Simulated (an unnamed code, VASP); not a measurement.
# Cd47S48 at 3 levels of theory: results, times and hardware

The system is a supercell of composition Cd47S48 with a charge of −2 per cell. A run at the HSE06 level (95 atoms, 1×1×1 shifted k mesh) took 96 s in the unnamed code, on one NVIDIA GB200 GPU and 8 threads of an Arm Neoverse V2.

Cell: 95 atoms, edges of 12.371, 14.284 and 13.421 Å, angles of 90°, 24.96 Å³ per atom. Single points with forces, populations and analysis of states, computed with the unnamed code. Settings: a 1×1×1 shifted k mesh; no spin polarisation; symmetry off. Each one ran with one NVIDIA GB200 GPU and 8 threads of an Arm Neoverse V2.
- r²SCAN (plane waves to 500 eV with PAW): 8.7 s; gap 2.22 eV, largest force 0.054 eV/Å
- HSE06 (plane waves to 420 eV with PAW): 96 s; gap 2.81 eV, largest force 0.065 eV/Å

No cost ratio is given, since the runs differ in settings.

The cell is the same as above. Single point with forces and stress, computed with VASP 6.6.1. Settings: plane waves to 400 eV with PAW (Cd, S); a 1×1×1 shifted k mesh; no spin polarisation; symmetry off. PBEsol result: largest force 0.062 eV/Å.

The HSE06 run was launched with `dft run in.yaml --threads 8 --pin off --max-ram 118750MiB --runs-dir r --events-out ev --progress --plain --backend cuda --devices 0, --max-vram 170GiB`.

Each time is the wall time of a single run on a shared host, where other jobs can slow it. Other jobs may have used the GPU too. The unnamed code was a development build of December 2026, and later builds may differ in speed. Gaps lie between the cell's highest filled and lowest empty level on the k mesh. The results hold for the settings shown, and need not be converged.
